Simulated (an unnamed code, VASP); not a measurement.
# What r²SCAN cost for YPO4

The system is a crystal of composition YPO4. A relaxation of cell and atoms at the r²SCAN+rVV10 level (6 atoms, 8×8×8 k mesh) finished in 50 s in the unnamed code, on 2 threads of an Arm Neoverse V2.

Starting cell: 6 atoms, space group R-3m, edges of 5.461 Å, angles of 39.4°, 9.82 Å³ per atom. Relaxation of cell and atoms, computed with the unnamed code. Further output: fields on a grid. Settings: plane waves to 500 eV with PAW; an 8×8×8 k mesh; no spin polarisation. r²SCAN+rVV10 took 50 s on 2 threads of an Arm Neoverse V2. Result: relaxed volume 9.83 Å³/atom, gap 0.29 eV.

The cell is the same as at the start above. Single point with forces and stress, run with VASP 6.6.1. Settings: plane waves to 600 eV with PAW (O, P, Y_sv); a 6×6×6 k mesh; no spin polarisation; PBEsol with 1 MPI rank on an Intel Xeon. Result: gap 0.12 eV, pressure −0.2 GPa, largest force 0.057 eV/Å.

The r²SCAN+rVV10 run was launched with `dft run input.yaml --threads 2 --pin off --max-ram 2211MiB --backend cpu --events-out ev --progress --plain --runs-dir out`.

Times are wall-clock times, each measured once on a host shared with other jobs, which makes it rough. The times of the unnamed code are those of a development build of December 2026. Gaps are read on the k mesh, which can miss the band edges. The results hold for the settings shown, and need not be converged.
